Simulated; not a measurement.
# ZnSnSiF2: results and run times by method

ZnSnSiF2 has 5 atoms, and is taken here as neutral and with spin multiplicity 1. A run at the r²SCAN-D4/def2-SVP level (103 basis functions) finished in 5.4 s, on 1 thread of an Arm Neoverse V2. Every run below took under a minute.

Neighbour distances: Zn–Sn 2.48 Å, Sn–Si 2.41 Å, Si–F 1.61 to 1.65 Å. Single points, run with an electronic-structure code. Hardware for each run: 1 thread of an Arm Neoverse V2.
- r²SCAN-D4 (def2-SVP, 103 functions; no search from other starts; core potential): 5.4 s; energy −2482.40211 hartree, HOMO–LUMO gap 1.04 eV
- HF (STO-3G, 64 functions): 18 s; energy −8202.22989 hartree

No cost ratio is given, since the runs differ in settings.

The r²SCAN-D4/def2-SVP run was launched with `dft run input.yaml --threads 1 --pin off --max-ram 2610MiB --events-out events.jsonl --progress --plain --runs-dir runs`.

Each time is the wall time of a single run on a host shared with other jobs, which makes it rough. The times of the program are those of a development build of December 2026. Unless noted, its times include a search for a lower state from other starts. Results belong to these settings; their convergence is not shown here.
